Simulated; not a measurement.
# What r²SCAN and HSE06 cost for Si127S

The system is a supercell of composition Si127S with a charge of +1 per cell. A run at the HSE06 level (128 atoms, 1×1×1 shifted k mesh) needed 2.7 min, on one NVIDIA GB300 GPU and 8 threads of an Arm Neoverse V2. Every run below took under five minutes.

Cell: 128 atoms, edges of 15.366 Å, angles of 60°, 20.04 Å³ per atom. Single points with forces, populations and analysis of states, run with an electronic-structure code. Settings: a 1×1×1 shifted k mesh; spin-polarised; symmetry off. Each one ran with one NVIDIA GB300 GPU and 8 threads of an Arm Neoverse V2.
- r²SCAN (plane waves to 500 eV with PAW): 29 s; gap 0.27 eV, largest force 0.104 eV/Å, net moment 1.00 μB
- HSE06 (plane waves to 420 eV with PAW): 2.7 min; largest force 0.041 eV/Å

No cost ratio is given, since the runs differ in settings. At one k point in this cell, the results of HSE06 may be off.

The HSE06 run was launched with `dft run in.yaml --threads 8 --pin off --max-ram 118750MiB --runs-dir r --events-out ev --progress --plain --backend cuda --devices 0,`.

Times are wall-clock times, each measured once on a host shared with other jobs, which makes it rough. Other jobs may have used the GPU too. The program was a development build of December 2026, and later builds may differ in speed. With spin, its times can include a search for a lower state. Gaps lie between the cell's highest filled and lowest empty level on the k mesh. The results hold for the settings shown, and need not be converged.
